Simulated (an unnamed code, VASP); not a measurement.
# The cost of calculations on Ca3Ta

The system is a periodic cell of composition Ca3Ta. A run at the PBE0 level (4 atoms, 3×3×3 k mesh) finished in 61 min in VASP, with 1 MPI rank on an AMD EPYC (Zen 5).

Starting cell: 4 atoms, edges of 5.573 Å, angles of 120.4°, 120.4° and 89.3°, 30.43 Å³ per atom. Relaxation of cell and atoms, run with the unnamed code. Settings: plane waves to 500 eV with PAW; a 12×12×12 k mesh; no spin polarisation; r²SCAN. Result: relaxed volume 30.52 Å³/atom, no gap.

Another cell: 4 atoms, space group I4/mmm, edges of 4.280, 4.280 and 5.885 Å, angles of 68.7°, 68.7° and 90°, 23.11 Å³ per atom. Single point with forces and stress, run with VASP 6.6.1. Settings: plane waves to 400 eV with PAW (Ca_sv, Ta_pv); a 3×3×3 k mesh; no spin polarisation. PBE0 took 61 min with 1 MPI rank on an AMD EPYC (Zen 5). Result: no gap, pressure 15.5 GPa.

The time of PBE0 includes a first step with PBE, which took 12 s.

Each step of the PBE0 run was launched with `mpirun -np 1 vasp_std > vasp.out`.

Each time is the wall time of a single run on a host shared with other jobs, which makes it rough. The 3×3×3 mesh is coarse, and a denser one would cost more. The results hold for the settings shown, and need not be converged.
